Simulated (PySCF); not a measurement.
# C6H8O at 2 levels of theory: results, times and hardware

C6H8O (SMILES C=CC=CC(C)=O) has 15 atoms, and is taken here as neutral and with spin multiplicity 1. An NMR calculation at the PBE0/pcSseg-1 level (159 basis functions) finished in 25 s in PySCF, on 1 thread of an Arm Neoverse N1. Every run below took under a minute.

Neighbour distances: C–O 1.21 Å, C–C 1.33 to 1.51 Å, C–H 1.08 to 1.09 Å. NMR calculations, computed with PySCF 2.14.0 (with in-house routines). Settings: pcSseg-1 (159 functions); density fitting. Each one ran with 1 thread of an Arm Neoverse N1.

| Method | Mean C shielding (ppm) | Mean H shielding (ppm) | HOMO–LUMO gap (eV) | Wall time | Notes |
| --- | --- | --- | --- | --- | --- |
| revPBE | 51.4 | 26.69 | 2.89 | 23 s | continuum solvent, acetone |
| PBE0 | 53.8 | 26.79 | 5.14 | 25 s |  |

No ratio is drawn from the two times, since the runs differ in settings.

Each time is the wall time of a single run on a shared host, where other jobs can slow it. The results hold for the settings shown, and need not be converged.
